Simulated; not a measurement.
# How long does HSE06 take for CuZn47O48?

The system is a supercell of composition CuZn47O48. A run at the HSE06 level (96 atoms, 1×1×1 shifted k mesh) took 2.3 min, on one NVIDIA GB200 GPU and 8 threads of an Arm Neoverse V2.

Cell: 96 atoms, edges of 9.690, 11.189 and 10.429 Å, angles of 90°, 11.78 Å³ per atom. Single point with forces, populations and analysis of states, run with an electronic-structure code. Settings: plane waves to 420 eV with PAW; a 1×1×1 shifted k mesh; spin-polarised; symmetry off. HSE06 took 2.3 min on one NVIDIA GB200 GPU and 8 threads of an Arm Neoverse V2. Result: gap 2.89 eV, largest force 0.699 eV/Å, net moment 1.00 μB.

The forces show that the atoms are well away from equilibrium.

Starting cell: 96 atoms, edges of 9.690, 11.189 and 10.429 Å, angles of 90°, 11.78 Å³ per atom. Its atoms' positions may differ from those above. Relaxation of the atoms, run with an electronic-structure code. Further output: populations. Settings: plane waves to 420 eV with PAW; a 1×1×1 shifted k mesh; spin-polarised; symmetry off. PBEsol took 13 s on one NVIDIA GB200 GPU and 8 threads of an Arm Neoverse V2. Result: gap 0.02 eV, net moment 1.00 μB.

The HSE06 run was launched with `dft run in.yaml --threads 8 --pin off --max-ram 118750MiB --runs-dir r --events-out ev --progress --plain --backend cuda --devices 0, --max-vram 170GiB`.

Each time is the wall time of a single run on a shared host, where other jobs can slow it. Other jobs may have used the GPU too. The program was a development build of December 2026, and later builds may differ in speed. With spin, its times can include a search for a lower state. Gaps lie between the cell's highest filled and lowest empty level on the k mesh. The results hold for the settings shown, and need not be converged.
